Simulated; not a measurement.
# How long does r²SCAN take for Si2H2SO?

Si2H2SO (SMILES O=[Si]=[SiH]S) has 6 atoms, and is taken here as neutral and with spin multiplicity 1. A run at the r²SCAN-D4/def2-SVP level (78 basis functions) needed 1.5 s, on 2 threads of an Intel Xeon Platinum 8488C (Sapphire Rapids). Every run below took under ten seconds.

Neighbour distances include: Si–S 2.21 Å, Si–Si 2.24 Å, Si–O 1.51 Å, S–H 1.32 Å. Single points, computed with an electronic-structure code. Each run used 2 threads of an Intel Xeon Platinum 8488C (Sapphire Rapids).

| Method | Basis | Energy (hartree) | Wall time | Notes |
| --- | --- | --- | --- | --- |
| r²SCAN-D4 | def2-SVP (78 functions) | −1053.09795 | 1.5 s | no search from other starts |
| HF | STO-3G (34 functions) | −1039.28522 | 0.18 s |  |

No ratio is drawn from the two times, since the runs differ in settings.

The r²SCAN-D4/def2-SVP run was launched with `dft run input.yaml --threads 2 --pin off --max-ram 4350MiB --events-out events.jsonl --progress --plain --runs-dir runs`.

Times are wall-clock times, each measured once on a host shared with other jobs, which makes it rough. The times of the program are those of a development build of December 2026. Unless noted, its times include a search for a lower state from other starts. The results hold for the settings shown, and need not be converged.
